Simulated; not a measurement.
# WSBr4: results and run times by method

WSBr4 has 6 atoms, and is taken here with a charge of +1 and with spin multiplicity 2. A run at the PBE0-D4/def2-TZVP level (269 basis functions) needed 30 s, on 4 threads of an Arm Neoverse V1, building on an earlier run. Every run below took under a minute.

Neighbour distances: W–Br 2.39 to 2.58 Å, W–S 2.10 Å, Br–Br 2.87 Å. Single points, computed with an electronic-structure code. Settings: def2-TZVP (269 functions); unrestricted; no search from other starts; core potential; started from an earlier run. Hardware for each run: 4 threads of an Arm Neoverse V1.

| Method | Energy (hartree) | Wall time |
| --- | --- | --- |
| PBE-D4 | −10760.20334 | 13 s |
| PBE0-D4 | −10760.50357 | 30 s |

No ratio is drawn from the two times, because of a start from an earlier run.

The PBE0-D4 run was launched with `dft run in.yaml --threads 4 --pin off --events-out ev --progress --plain --max-ram 4787MiB`.

Each time is the wall time of a single run on a shared host, where other jobs can slow it. The program was a development build of December 2026, and later builds may differ in speed. The results hold for the settings shown, and need not be converged.
